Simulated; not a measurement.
# The cost of calculations on CH4ClGeNS

CH4ClGeNS (SMILES [NH2][Ge]1([Cl])[CH2][S]1) has 9 atoms, and is taken here as neutral and with spin multiplicity 1. A run at the CCSD(T)/def2-TZVPP level (250 basis functions) needed 3.4 min, on 4 threads of an Arm Neoverse V2. Every run below took under five minutes.

Neighbour distances include: Ge–Cl 2.14 Å, Ge–S 2.18 Å, Ge–N 1.81 Å, Ge–C 1.90 Å. Single points, run with an electronic-structure code. Each run used 4 threads of an Arm Neoverse V2.

| Method | Basis | Energy (hartree) | Correlation energy (hartree) | HOMO–LUMO gap (eV) | Dipole (D) | Wall time | Notes |
| --- | --- | --- | --- | --- | --- | --- | --- |
| LDA | def2-TZVPP (250 functions) | −3023.95561 | – | 3.76 | – | 1.4 s |  |
| revPBE-D4 | def2-TZVPP (250 functions) | −3030.46195 | – | 3.94 | – | 2.2 s |  |
| B97M-V | def2-TZVPP (250 functions) | −3030.16814 | – | 4.54 | – | 10 s |  |
| r²SCAN-D4 | def2-TZVPP (250 functions) | −3030.66741 | – | 4.39 | 2.00 | 6.0 s | also forces |
| HF | def2-TZVPP (250 functions) | −3027.15884 | – | – | – | 1.4 s | density fitting |
| BHLYP-D4 | def2-TZVPP (250 functions) | −3030.70991 | – | 8.15 | – | 4.0 s |  |
| HSE06-D4 | def2-TZVPP (250 functions) | −3030.11085 | – | 5.30 | – | 4.2 s |  |
| PBE0-D4 | def2-TZVPP (250 functions) | −3030.13056 | – | 6.08 | – | 3.8 s |  |
| PBE-QIDH | def2-TZVPP (250 functions) | −3029.61492 | – | – | – | 6.5 s | 21 frozen orbitals |
| MP2 | def2-QZVPP (463 functions) | −3028.54582 | −1.31680 | – | – | 22 s | 21 frozen orbitals |
| RPA@PBE | def2-TZVPP (250 functions) | −3028.66261 | −1.57733 | – | – | 4.7 s | 21 frozen orbitals |
| CCSD(T) | def2-TZVPP (250 functions) | −3028.23483 | −1.07574 | – | – | 3.4 min | 21 frozen orbitals |

With matching settings and hardware, PBE-QIDH/def2-TZVPP took about 4.6 times as long as LDA/def2-TZVPP, RPA@PBE/def2-TZVPP about 3.3 times and CCSD(T)/def2-TZVPP about 140 times. No ratio to LDA/def2-TZVPP is drawn for r²SCAN-D4/def2-TZVPP or MP2/def2-QZVPP, since the runs differ in settings.

The CCSD(T)/def2-TZVPP run was launched with `dft run in.yaml --threads 4 --pin off --events-out ev --progress --plain --max-ram 10444MiB`.

Each time is the wall time of a single run on a host shared with other jobs, which makes it rough. The times of the program are those of a development build of December 2026. Unless noted, its times include a search for a lower state from other starts. The results hold for the settings shown, and need not be converged.
